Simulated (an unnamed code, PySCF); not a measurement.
# The cost of calculations on CH4F2Si

CH4F2Si (SMILES FC(F)[SiH3]) has 8 atoms, and is taken here as neutral and with spin multiplicity 1. A run at the CCSD(T)/def2-TZVPP level (191 basis functions) needed 49 s in the unnamed code, on 2 threads of an AMD EPYC 7B13 (Zen 3).

Neighbour distances: Si–C 1.92 Å, C–F 1.37 Å, Si–H 1.48 Å, C–H 1.10 Å. The geometry need not be a minimum. Single points, computed with the unnamed code.

| Method | Basis | Energy (hartree) | Correlation energy (hartree) | HOMO–LUMO gap (eV) | Wall time | Hardware | Notes |
| --- | --- | --- | --- | --- | --- | --- | --- |
| LDA | def2-TZVPP (191 functions) | −526.96940 | – | 6.56 | 1.0 s | 2 threads, AMD EPYC 7B13 (Zen 3) |  |
| revPBE-D4 | def2-TZVPP (191 functions) | −529.65628 | – | 6.69 | 1.6 s | 2 threads, AMD EPYC 7B13 (Zen 3) |  |
| B97M-V | def2-TZVPP (191 functions) | −529.63298 | – | 7.26 | 6.0 s | 2 threads, AMD EPYC 7B13 (Zen 3) |  |
| r²SCAN-D4 | def2-TZVPP (191 functions) | −529.65006 | – | – | 3.3 s | 2 threads, Arm Neoverse V2 |  |
| CAM-B3LYP-D4 | def2-TZVPP (191 functions) | −529.72927 | – | 11.42 | 2.4 s | 2 threads, AMD EPYC 7B13 (Zen 3) |  |
| HSE06-D4 | def2-TZVPP (191 functions) | −529.40701 | – | 8.26 | 2.3 s | 2 threads, AMD EPYC 7B13 (Zen 3) |  |
| PBE0-D4 | def2-TZVPP (191 functions) | −529.42431 | – | 9.04 | 2.3 s | 2 threads, AMD EPYC 7B13 (Zen 3) |  |
| B2PLYP | def2-TZVPP (191 functions) | −529.51891 | – | – | 3.6 s | 2 threads, AMD EPYC 7B13 (Zen 3) | 8 frozen orbitals |
| MP2 | def2-QZVPP (361 functions) | −528.98209 | −0.85976 | – | 13 s | 2 threads, AMD EPYC 7B13 (Zen 3) | 8 frozen orbitals |
| RPA@PBE | def2-TZVPP (191 functions) | −529.32200 | −1.27673 | – | 3.4 s | 2 threads, AMD EPYC 7B13 (Zen 3) | 8 frozen orbitals |
| CCSD(T) | def2-TZVPP (191 functions) | −528.95052 | −0.84780 | – | 49 s | 2 threads, AMD EPYC 7B13 (Zen 3) | 8 frozen orbitals |

On like hardware and at like settings, B2PLYP/def2-TZVPP took about 3.6 times as long as LDA/def2-TZVPP, RPA@PBE/def2-TZVPP about 3.4 times and CCSD(T)/def2-TZVPP about 49 times. No ratio to LDA/def2-TZVPP is drawn for r²SCAN-D4/def2-TZVPP or MP2/def2-QZVPP, since the runs differ in hardware or settings.

Another geometry was used too. Neighbour distances: Si–C 1.92 Å, C–F 1.36 Å, Si–H 1.49 Å, C–H 1.11 Å. NMR calculations, run with PySCF 2.14.0 (with in-house routines). Settings: pcSseg-2 (207 functions); density fitting. Each one ran with 1 thread of an Arm Neoverse V2.

| Method | Mean C shielding (ppm) | Mean H shielding (ppm) | HOMO–LUMO gap (eV) |
| --- | --- | --- | --- |
| PBE | 47.7 | 26.55 | 6.54 |
| PBE0 | 58.3 | 26.73 | 8.86 |

The CCSD(T)/def2-TZVPP run was launched with `dft run in.yaml --threads 2 --pin off --events-out ev --progress --plain --max-ram 4352MiB`.

Each time is the wall time of a single run on a host shared with other jobs, which makes it rough. The times of the unnamed code are those of a development build of December 2026. Unless noted, its times include a search for a lower state from other starts. The results hold for the settings shown, and need not be converged.
